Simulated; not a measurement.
Ba4Ti3O10 at 3 levels of theory: results, times and hardware

The system is a slab of composition Ba4Ti3O10. A run at the HSE06 level (17 atoms, 6×6×1 k mesh) took 3.6 min, on 4 threads of an Intel Xeon Platinum 8259CL (Cascade Lake).

Cell: 17 atoms, edges of 4.019, 4.019 and 26.058 Å, angles of 90°. Single points with fields on a grid, computed with an electronic-structure code. Settings: plane waves to 420 eV with PAW (an earlier set); no spin polarisation. Each run used 4 threads of an Intel Xeon Platinum 8259CL (Cascade Lake).

Method  k mesh   Gap (eV)  Largest force (eV/Å)  Wall time  Notes
PBE     10×10×1  1.73      0.006                 37 s       also forces
HSE06   6×6×1    3.17      –                     3.6 min

No cost ratio is given, since the runs differ in settings.

Another structure of this composition, at the start: 17 atoms, edges of 3.983, 3.983 and 25.949 Å, angles of 90°. Relaxation of the atoms, computed with an electronic-structure code. Settings: plane waves to 500 eV with PAW (an earlier set); a 5×5×1 k mesh; no spin polarisation. r²SCAN+rVV10 took 2.3 min on 4 threads of an Arm Neoverse V1. Result: gap 2.27 eV.

The HSE06 run was launched with:
    dft run input.yaml --threads 4 --pin off --max-ram 12288MiB --backend cpu --events-out ev --progress --plain --runs-dir out

Times are wall-clock times, each measured once on a shared host, where other jobs can slow it. The times of the program are those of a development build of December 2026. Gaps lie between the cell's highest filled and lowest empty level on the k mesh. Results belong to these settings; their convergence is not shown here.
